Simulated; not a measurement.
# AlBi7F24: results and run times by method

The system is a supercell of composition AlBi7F24. A run at the r²SCAN level (32 atoms, 3×3×3 k mesh) took 6.3 min, on 1 thread of an Arm Neoverse V1.

Starting cell: 32 atoms, edges of 8.524, 8.154 and 9.606 Å, angles of 56.7°, 53.1° and 70.3°, 13.93 Å³ per atom. Relaxation of the atoms, computed with an electronic-structure code. Further output: populations and field gradients. Settings: plane waves to 420 eV with PAW; a 3×3×3 k mesh; no spin polarisation. PBE took 18 min on 1 thread of an Arm Neoverse V1. Result: gap 4.41 eV.

Cell: 32 atoms, edges of 8.524, 8.154 and 9.606 Å, angles of 56.7°, 53.1° and 70.3°, 13.93 Å³ per atom. Its atoms' positions may differ from those above. Single point with forces, stress, populations, fields on a grid and field gradients, computed with an electronic-structure code. Settings: plane waves to 500 eV with PAW; a 3×3×3 k mesh; no spin polarisation. r²SCAN took 6.3 min on 1 thread of an Arm Neoverse V1. Result: gap 4.87 eV, pressure −2.0 GPa, largest force 0.286 eV/Å.

The r²SCAN run was launched with `dft run input.yaml --threads 1 --pin off --max-ram 3072MiB --backend cpu --events-out ev --progress --plain --runs-dir out`.

Each time is the wall time of a single run on a host shared with other jobs, which makes it rough. The program was a development build of December 2026, and later builds may differ in speed. Gaps lie between the cell's highest filled and lowest empty level on the k mesh. Results belong to these settings; their convergence is not shown here.
